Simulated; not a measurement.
C3H7LiO at 2 levels of theory: results, times and hardware

C3H7LiO has 12 atoms, and is taken here as neutral and with spin multiplicity 1. A run at the r²SCAN-D4/def2-SVP level (100 basis functions) needed 1.2 s, on 2 threads of an Intel Xeon Platinum 8488C (Sapphire Rapids). Every run below took under ten seconds.

Neighbour distances include: C–C 1.30 to 1.50 Å, Li–O 1.54 Å, Li–C 2.34 to 2.35 Å, O–H 0.95 Å. No bond of normal length joins C3H5LiO, H and H, which come within 0.80 Å. Single points, run with an electronic-structure code. Each one ran with 2 threads of an Intel Xeon Platinum 8488C (Sapphire Rapids).

Method     Basis                     Energy (hartree)  Wall time  Notes
r²SCAN-D4  def2-SVP (100 functions)  −200.89691        1.2 s      no search from other starts
HF         STO-3G (32 functions)     −197.30084        0.20 s

No cost ratio is given, since the runs differ in settings.

The r²SCAN-D4/def2-SVP run was launched with:
    dft run input.yaml --threads 2 --pin off --max-ram 4350MiB --events-out events.jsonl --progress --plain --runs-dir runs

Each time is the wall time of a single run on a host shared with other jobs, which makes it rough. The program was a development build of December 2026, and later builds may differ in speed. Unless noted, its times include a search for a lower state from other starts. The results hold for the settings shown, and need not be converged.
